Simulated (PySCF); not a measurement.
# How long does PBE0 take for C4H10O2Si?

C4H10O2Si (SMILES CCOC=CO[SiH3]) has 17 atoms, and is taken here as neutral and with spin multiplicity 1. A TDDFT calculation at the PBE0/def2-SVPD level (230 basis functions) needed 35 s in PySCF, on 1 thread of an Intel Xeon Platinum 8488C (Sapphire Rapids). Every run below took under a minute.

Neighbour distances include: Si–O 1.63 Å, C–O 1.34 to 1.41 Å, C–C 1.33 to 1.52 Å, Si–H 1.46 Å. TDDFT calculations with polarisability, run with PySCF 2.14.0 (with in-house routines). Settings: density fitting. Each one ran with 1 thread of an Intel Xeon Platinum 8488C (Sapphire Rapids).

| Method | Basis | Lowest singlet excitation (eV) | HOMO–LUMO gap (eV) | Wall time | Notes |
| --- | --- | --- | --- | --- | --- |
| revPBE | 3-21G (87 functions) | 4.85 | 4.76 | 9.8 s | 6 singlets and 2 triplets; Tamm–Dancoff |
| PBE0 | def2-SVPD (230 functions) | 5.32 | 6.56 | 35 s | 6 singlets and 2 triplets |

No cost ratio is given, since the runs differ in settings.

Each time is the wall time of a single run on a shared host, where other jobs can slow it. Results belong to these settings; their convergence is not shown here.
